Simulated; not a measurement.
Ga3AlN4 at 2 levels of theory: results, times and hardware

The system is a periodic cell of composition Ga3AlN4. A run at the r²SCAN level (96 atoms, 1×1×1 shifted k mesh) took 12 s, on one NVIDIA H100 GPU and 4 threads of an AMD EPYC 7R13 (Zen 3).

Cell: 96 atoms, space group P1, edges of 9.490, 10.961 and 10.284 Å, angles of 90°, 11.14 Å³ per atom. Single point with forces, populations and analysis of states, computed with an electronic-structure code. Settings: plane waves to 500 eV with PAW; a 1×1×1 shifted k mesh; no spin polarisation; symmetry off. r²SCAN took 12 s on one NVIDIA H100 GPU and 4 threads of an AMD EPYC 7R13 (Zen 3). Result: gap 3.94 eV, largest force 0.083 eV/Å.

Starting cell: 96 atoms, space group P1, edges of 9.497, 10.966 and 10.270 Å, angles of 90°, 11.14 Å³ per atom. Relaxation of the atoms and part of the cell, run with an electronic-structure code. Further output: populations. Settings: plane waves to 420 eV with PAW; a 1×1×1 shifted k mesh; no spin polarisation; symmetry off. PBEsol took 19 s on one NVIDIA H100 GPU and 4 threads of an AMD EPYC 7R13 (Zen 3). Result: relaxed volume 11.14 Å³/atom, gap 3.42 eV.

The r²SCAN run was launched with:
    dft run in.yaml --threads 4 --pin off --max-ram 61750MiB --runs-dir r --events-out ev --progress --plain --backend cuda --devices 0, --max-vram 37GiB

Each time is the wall time of a single run on a shared host, where other jobs can slow it. Other jobs may have used the GPU too. The program was a development build of December 2026, and later builds may differ in speed. Gaps are read on the k mesh, which can miss the band edges. The results hold for the settings shown, and need not be converged.
